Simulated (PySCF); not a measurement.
# The cost of calculations on C6H13As

C6H13As (SMILES CC1CC[As](C)C1) has 20 atoms, and is taken here as neutral and with spin multiplicity 1. An NMR calculation at the PBE0/pcSseg-1 level (208 basis functions) finished in 41 s in PySCF, on 1 thread of an Arm Neoverse V1. Every run below took under a minute.

Neighbour distances: C–As 1.97 to 2.00 Å, C–C 1.53 Å, C–H 1.10 Å. NMR calculations, computed with PySCF 2.14.0 (with in-house routines). Settings: pcSseg-1 (208 functions); density fitting. Each run used 1 thread of an Arm Neoverse V1.
- PBE0 (continuum solvent, chloroform; also field gradients): 41 s; mean C shielding 155.4 ppm, mean H shielding 30.02 ppm, HOMO–LUMO gap 7.60 eV
- WP04: 37 s; mean C shielding 141.2 ppm, mean H shielding 30.42 ppm, HOMO–LUMO gap 6.83 eV

No ratio is drawn from the two times, since the runs differ in settings.

Times are wall-clock times, each measured once on a host shared with other jobs, which makes it rough. Results belong to these settings; their convergence is not shown here.
